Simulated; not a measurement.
# Timings for CH3AlFO2: r²SCAN, MP2 and more

CH3AlFO2 has 8 atoms, and is taken here as neutral and with spin multiplicity 2. A run at the MP2/def2-TZVPP level (208 basis functions) finished in 3.9 s, on 2 threads of an Intel Xeon 6975P-C (Granite Rapids).

Neighbour distances include: Al–F 1.66 Å, Al–O 1.69 to 1.75 Å, Al–C 2.24 Å, C–O 1.36 Å. Single points, run with an electronic-structure code. Settings: unrestricted. Each run used 2 threads of an Intel Xeon 6975P-C (Granite Rapids).
- PBE0 (def2-TZVPD, 227 functions; also forces): 6.0 s; energy −532.46947 hartree, dipole 1.33 D
- MP2 (def2-TZVPP, 208 functions; 9 frozen orbitals): 3.9 s; energy −531.91720 hartree, correlation energy −0.94822 hartree
- CCSD(T) (def2-SVP, 89 functions; 9 frozen orbitals): 9.9 s; energy −531.28975 hartree, correlation energy −0.77695 hartree

No ratio to PBE0/def2-TZVPD is drawn for MP2/def2-TZVPP or CCSD(T)/def2-SVP, since the runs differ in settings.

Another geometry was used too. Neighbour distances include: Al–F 1.65 Å, Al–O 1.64 to 1.74 Å, Al–C 2.11 Å, C–O 1.37 Å. Single point, computed with an electronic-structure code. Settings: def2-SVP (89 functions); unrestricted; no search from other starts. r²SCAN-D4 took 1.4 s on 2 threads of an Intel Xeon 6975P-C (Granite Rapids). Result: energy −532.26982 hartree.

The MP2/def2-TZVPP run was launched with `dft run input.yaml --threads 2 --pin off --max-ram 4350MiB --events-out events.jsonl --progress --plain --runs-dir runs`.

Times are wall-clock times, each measured once on a host shared with other jobs, which makes it rough. The times of the program are those of a development build of December 2026. Unless noted, its times include a search for a lower state from other starts. Results belong to these settings; their convergence is not shown here.
